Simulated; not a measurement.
# What r²SCAN and CCSD(T) cost for BGeHClF

BGeHClF (SMILES F[BH][Ge][Cl]) has 5 atoms, and is taken here as neutral and with spin multiplicity 1. A run at the CCSD(T)/def2-TZVP level (153 basis functions) needed 2.6 min, on 1 thread of an AMD EPYC (Zen 3). Every run below took under five minutes.

Neighbour distances: Ge–Cl 2.24 Å, B–Ge 2.14 Å, B–F 1.33 Å, B–H 1.21 Å. Single points, run with an electronic-structure code. Each one ran with 1 thread of an AMD EPYC (Zen 3).
- PBE0 (def2-TZVPD, 186 functions; also forces): 22 s; energy −2662.07171 hartree, HOMO–LUMO gap 3.41 eV, dipole 2.03 D
- CCSD(T) (def2-TZVP, 153 functions; 16 frozen orbitals): 2.6 min; energy −2660.50261 hartree, correlation energy −0.80622 hartree

No cost ratio is given, since the runs differ in settings.

Another geometry was used too. Neighbour distances: Ge–Cl 2.16 Å, B–Ge 2.19 Å, B–F 1.32 Å, B–H 1.18 Å. Single point, run with an electronic-structure code. Settings: def2-SVP (83 functions); no search from other starts. r²SCAN-D4 took 5.4 s on 1 thread of an AMD EPYC (Zen 3). Result: energy −2661.94455 hartree, HOMO–LUMO gap 1.80 eV.

The CCSD(T)/def2-TZVP run was launched with `dft run input.yaml --threads 1 --pin off --max-ram 2610MiB --events-out events.jsonl --progress --plain --runs-dir runs`.

Times are wall-clock times, each measured once on a shared host, where other jobs can slow it. The times of the program are those of a development build of December 2026. Unless noted, its times include a search for a lower state from other starts. Results belong to these settings; their convergence is not shown here.
